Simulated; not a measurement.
# The cost of calculations on Ca12O13

The system is a supercell of composition Ca12O13 with a charge of +1 per cell. A run at the HSE06 level (25 atoms, 1×1×1 shifted k mesh) took 19 s, on one NVIDIA H100 GPU and 4 threads of an AMD EPYC 7R13 (Zen 3).

Cell: 25 atoms, edges of 6.742, 6.742 and 10.114 Å, angles of 60°, 13.00 Å³ per atom. Single points with forces, populations and analysis of states, run with an electronic-structure code. Settings: a 1×1×1 shifted k mesh; spin-polarised; symmetry off.

| Method | Basis | Gap (eV) | Largest force (eV/Å) | Net moment (μB) | Wall time | Hardware |
| --- | --- | --- | --- | --- | --- | --- |
| r²SCAN | PAW, 500 eV | 0.21 | 0.169 | 1.00 | 27 s | 4 threads, AMD EPYC 7R13 (Zen 3) |
| HSE06 | PAW, 420 eV | 0.68 | 1.624 | 1.00 | 19 s | 1 × NVIDIA H100 + 4 threads, AMD EPYC 7R13 (Zen 3) |

No ratio is drawn from the two times, since the runs differ in hardware and settings. At one k point in this cell, the results of HSE06 may be off.

The HSE06 run was launched with `dft run in.yaml --threads 4 --pin off --max-ram 42750MiB --runs-dir r --events-out ev --progress --plain --backend cuda --devices 0, --max-vram 37GiB`.

Each time is the wall time of a single run on a shared host, where other jobs can slow it. Other jobs may have used the GPU too. The program was a development build of December 2026, and later builds may differ in speed. With spin, its times can include a search for a lower state. Gaps lie between the cell's highest filled and lowest empty level on the k mesh. The 1×1×1 mesh is coarse, and a denser one would cost more. Results belong to these settings; their convergence is not shown here.
